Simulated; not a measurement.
The cost of calculations on C5H3N3S

C5H3N3S (SMILES N#CC=Cc1ncns1) has 12 atoms, and is taken here as neutral and with spin multiplicity 1. A run at the CCSD(T)/def2-SVP level (145 basis functions) took 34 s, on 4 threads of an Arm Neoverse V1.

Neighbour distances include: N–S 1.65 Å, C–S 1.74 Å, C–N 1.16 to 1.35 Å, C–C 1.35 to 1.45 Å. Single points, computed with an electronic-structure code. Each one ran with 4 threads of an Arm Neoverse V1.

Method   Basis                       Energy (hartree)  Correlation energy (hartree)  Wall time  Notes
MP2      def2-TZVPP (332 functions)  −753.58766        −1.52758                      13 s       13 frozen orbitals
CCSD(T)  def2-SVP (145 functions)    −752.84406        −1.33686                      34 s       13 frozen orbitals

No cost ratio is given, since the runs differ in settings.

Another geometry was used too. Neighbour distances include: N–S 1.62 Å, C–S 1.76 Å, C–N 1.15 to 1.33 Å, C–C 1.34 to 1.43 Å. Single point, run with an electronic-structure code. Settings: def2-SVP (145 functions); no search from other starts. r²SCAN-D4 took 2.0 s on 4 threads of an Arm Neoverse V1. Result: energy −754.12303 hartree.

The CCSD(T)/def2-SVP run was launched with:
    dft run input.yaml --threads 4 --pin off --max-ram 7830MiB --events-out events.jsonl --progress --plain --runs-dir runs

Each time is the wall time of a single run on a host shared with other jobs, which makes it rough. The times of the program are those of a development build of December 2026. Unless noted, its times include a search for a lower state from other starts. The results hold for the settings shown, and need not be converged.
